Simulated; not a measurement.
# The cost of calculations on C7H7O

C7H7O has 15 atoms, and is taken here with a charge of −1 and with spin multiplicity 1. A run at the B2PLYP/def2-TZVPPD level needed 24 s, on 8 threads of an AMD EPYC 7R43 (Zen 3). Every run below took under a minute.

Neighbour distances: C–O 1.26 Å, C–C 1.38 to 1.50 Å, C–H 1.09 to 1.10 Å. Single points, run with an electronic-structure code. Settings: def2-TZVPPD. Each one ran with 8 threads of an AMD EPYC 7R43 (Zen 3).

| Method | Energy (hartree) | Wall time | Notes |
| --- | --- | --- | --- |
| LDA | −343.32251 | 3.5 s |  |
| PBE-D4 | −345.93724 | 4.8 s |  |
| r²SCAN-D4 | −346.16059 | 8.2 s |  |
| B3LYP-D4 | −346.38572 | 6.2 s |  |
| PBE0-D4 | −345.95621 | 6.5 s |  |
| ωB97M-V | −346.21342 | 18 s |  |
| B2PLYP | −346.06158 | 24 s | 8 frozen orbitals |

With matching settings and hardware, r²SCAN-D4 took about 1.7 times as long as PBE-D4, ωB97M-V about 3.7 times and B2PLYP about 5.0 times.

The B2PLYP run was launched with `dft run input.yaml --threads 8 --pin off --max-ram 22528MiB --backend cpu --events-out ev --progress --plain --runs-dir out`.

Times are wall-clock times, each measured once on a shared host, where other jobs can slow it. The program was a development build of December 2026, and later builds may differ in speed. Unless noted, its times include a search for a lower state from other starts. The results hold for the settings shown, and need not be converged.
